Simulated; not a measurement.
What PBE and CCSDT(Q) cost for CuF3

CuF3 has 4 atoms, and is taken here as neutral and with spin multiplicity 1. A run at the CCSDT(Q)/def2-SVP level (73 basis functions) needed 35 s, on one NVIDIA H100 GPU and 2 threads of an AMD EPYC 7R13 (Zen 3). Every run below took under five minutes.

Neighbour distances: Cu–F 1.70 Å. Single points, computed with an electronic-structure code. Settings: def2-SVP (73 functions).

Method    Energy (hartree)  Correlation energy (hartree)  Dipole (D)  Wall time  Hardware                                            Notes
PBE       −1938.98350       –                             –           45 s       1 thread, AMD EPYC 7R13 (Zen 3)                     unrestricted
r²SCAN    −1939.37934       –                             1.80        65 s       1 thread, AMD EPYC 7R13 (Zen 3)                     unrestricted; also forces
HF        −1936.70512       –                             –           17 s       1 thread, AMD EPYC 7R13 (Zen 3)                     unrestricted
B3LYP     −1939.53122       –                             –           8.5 s      1 thread, AMD EPYC 7R13 (Zen 3)                     unrestricted
PBE0      −1938.95246       –                             1.85        40 s       1 thread, AMD EPYC 7R13 (Zen 3)                     unrestricted; also forces
ωB97M-V   −1939.30664       –                             1.84        30 s       1 thread, AMD EPYC 7R13 (Zen 3)                     unrestricted; also forces
PBE-QIDH  −1938.48620       –                             –           75 s       1 thread, AMD EPYC 7R13 (Zen 3)                     12 frozen orbitals; unrestricted
RPA@PBE   −1937.83878       −1.30690                      –           54 s       1 thread, AMD EPYC 7R13 (Zen 3)                     12 frozen orbitals; unrestricted
CCSDT(Q)  −1937.54224       −0.91470                      –           35 s       1 × NVIDIA H100 + 2 threads, AMD EPYC 7R13 (Zen 3)  12 frozen orbitals

No ratio to PBE is drawn for the higher levels, because of different hardware or settings or searches for a lower state. ⟨S²⟩ of the unrestricted determinant reaches 1.01, against 0.00 for a pure spin state.

The CCSDT(Q) run was launched with:
    dft run in.yaml --threads 2 --pin off --events-out ev --progress --plain --max-ram 24576MiB --backend cuda --devices 0, --max-vram 18GiB

Each time is the wall time of a single run on a shared host, where other jobs can slow it. Other jobs may have used the GPU too. The times of the program are those of a development build of December 2026. Unless noted, its times include a search for a lower state from other starts. The results hold for the settings shown, and need not be converged.
